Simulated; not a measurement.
# What r²SCAN and CCSD(T) cost for C3H3ClN2O

C3H3ClN2O (SMILES On1cncc1Cl) has 10 atoms, and is taken here as neutral and with spin multiplicity 1. A run at the CCSD(T)/def2-SVP level (117 basis functions) took 23 s, on 2 threads of an Arm Neoverse V2.

Neighbour distances include: C–Cl 1.70 Å, N–O 1.35 Å, C–N 1.31 to 1.37 Å, C–C 1.37 Å. Single points, computed with an electronic-structure code. Hardware for each run: 2 threads of an Arm Neoverse V2.

| Method | Basis | Energy (hartree) | Correlation energy (hartree) | Wall time | Notes |
| --- | --- | --- | --- | --- | --- |
| MP2 | def2-TZVPP (270 functions) | −759.94346 | −1.29630 | 11 s | 11 frozen orbitals |
| CCSD(T) | def2-SVP (117 functions) | −759.24316 | −1.10255 | 23 s | 11 frozen orbitals |

No ratio is drawn from the two times, since the runs differ in settings.

Another geometry was used too. Neighbour distances include: C–Cl 1.72 Å, N–O 1.37 Å, C–N 1.31 to 1.36 Å, C–C 1.37 Å. Single point, run with an electronic-structure code. Settings: def2-SVP (117 functions); no search from other starts. r²SCAN-D4 took 3.3 s on 2 threads of an Arm Neoverse V2. Result: energy −760.41493 hartree, HOMO–LUMO gap 5.73 eV.

The CCSD(T)/def2-SVP run was launched with `dft run input.yaml --threads 2 --pin off --max-ram 5220MiB --events-out events.jsonl --progress --plain --runs-dir runs`.

Times are wall-clock times, each measured once on a shared host, where other jobs can slow it. The program was a development build of December 2026, and later builds may differ in speed. Unless noted, its times include a search for a lower state from other starts. Results belong to these settings; their convergence is not shown here.
